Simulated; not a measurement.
Timings for Si12N15: PBE, HSE06 and more

The system is a supercell of composition Si12N15 with a charge of +2 per cell. A run at the HSE06 level (27 atoms, 1×1×1 shifted k mesh) needed 37 s, on one NVIDIA H100 GPU and 2 threads of an AMD EPYC 7R13 (Zen 3), building on an earlier run.

Cell: 27 atoms, edges of 7.663, 7.663 and 5.852 Å, angles of 90°, 90° and 120°, 11.02 Å³ per atom. Single points with forces, computed with an electronic-structure code. Settings: a 1×1×1 shifted k mesh; spin-polarised; total moment held. Each one ran with one NVIDIA H100 GPU and 2 threads of an AMD EPYC 7R13 (Zen 3).

Method  Basis                         Gap (eV)  Largest force (eV/Å)  Net moment (μB)  Wall time  Notes
PBE     PAW (an earlier set), 550 eV  0.75      0.022                 1.00             15 s
r²SCAN  PAW (an earlier set), 500 eV  1.23      0.547                 1.00             19 s
HSE06   PAW (an earlier set), 420 eV  1.86      0.732                 1.00             37 s       started from an earlier run; also populations, field gradients and analysis of states

No ratio to PBE is drawn for r²SCAN or HSE06, since the runs differ in settings. At one k point in this cell, the results of HSE06 may be off.

Times are wall-clock times, each measured once on a shared host, where other jobs can slow it. Other jobs may have used the GPU too. The times of the program are those of a development build of December 2026. With spin, its times can include a search for a lower state. Gaps lie between the cell's highest filled and lowest empty level on the k mesh. The 1×1×1 mesh is coarse, and a denser one would cost more. The results hold for the settings shown, and need not be converged.
